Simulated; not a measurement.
# Timings for CH5FSn: PBE, PBE0 and more

CH5FSn has 8 atoms, and is taken here with a charge of +1 and with spin multiplicity 2. A run at the PBE0-D4/def2-TZVP level (142 basis functions) needed 2.9 s, on 4 threads of an Arm Neoverse V1, building on an earlier run. Every run below took under ten seconds.

Neighbour distances: Sn–F 1.96 Å, Sn–C 2.15 Å, Sn–H 1.72 Å, C–H 1.10 Å. Single points, computed with an electronic-structure code. Settings: def2-TZVP (142 functions); unrestricted; no search from other starts; core potential; started from an earlier run. Each run used 4 threads of an Arm Neoverse V1.

| Method | Energy (hartree) | Wall time |
| --- | --- | --- |
| PBE-D4 | −354.79070 | 2.3 s |
| r²SCAN-D4 | −354.95788 | 5.0 s |
| PBE0-D4 | −354.79629 | 2.9 s |

No ratio to PBE-D4 is drawn for r²SCAN-D4 or PBE0-D4, because of a start from an earlier run.

The PBE0-D4 run was launched with `dft run in.yaml --threads 4 --pin off --events-out ev --progress --plain --max-ram 3916MiB`.

Each time is the wall time of a single run on a shared host, where other jobs can slow it. The program was a development build of December 2026, and later builds may differ in speed. The results hold for the settings shown, and need not be converged.
